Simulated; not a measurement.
How long does r²SCAN take for ZrPbO3?

The system is a crystal of composition ZrPbO3. A relaxation of cell and atoms at the r²SCAN level (20 atoms, 4×4×4 k mesh) took 3.5 min, on 8 threads of an AMD EPYC 7R43 (Zen 3). Every run below took under five minutes.

Starting cell: 20 atoms, space group Pnma, edges of 5.927, 8.354 and 5.889 Å, angles of 90°, 14.58 Å³ per atom. Relaxations of cell and atoms, computed with an electronic-structure code. Settings: a 4×4×4 k mesh; no spin polarisation.

Method  Basis                         Relaxed volume (Å³/atom)  Gap (eV)  Wall time  Hardware                                                Notes
PBE     PAW (an earlier set), 420 eV  14.41                     2.71      63 s       8 threads, Intel Xeon Platinum 8488C (Sapphire Rapids)
PBEsol  PAW (an earlier set), 420 eV  13.92                     2.62      72 s       8 threads, Intel Xeon Platinum 8488C (Sapphire Rapids)  also fields on a grid
r²SCAN  PAW (an earlier set), 500 eV  14.12                     3.12      3.5 min    8 threads, AMD EPYC 7R43 (Zen 3)

No ratio to PBE is drawn for r²SCAN, since the runs differ in hardware and settings.

The r²SCAN run was launched with:
    dft run input.yaml --threads 8 --pin off --max-ram 22528MiB --backend cpu --events-out ev --progress --plain --runs-dir out

Times are wall-clock times, each measured once on a shared host, where other jobs can slow it. The times of the program are those of a development build of December 2026. Gaps are read on the k mesh, which can miss the band edges. Results belong to these settings; their convergence is not shown here.
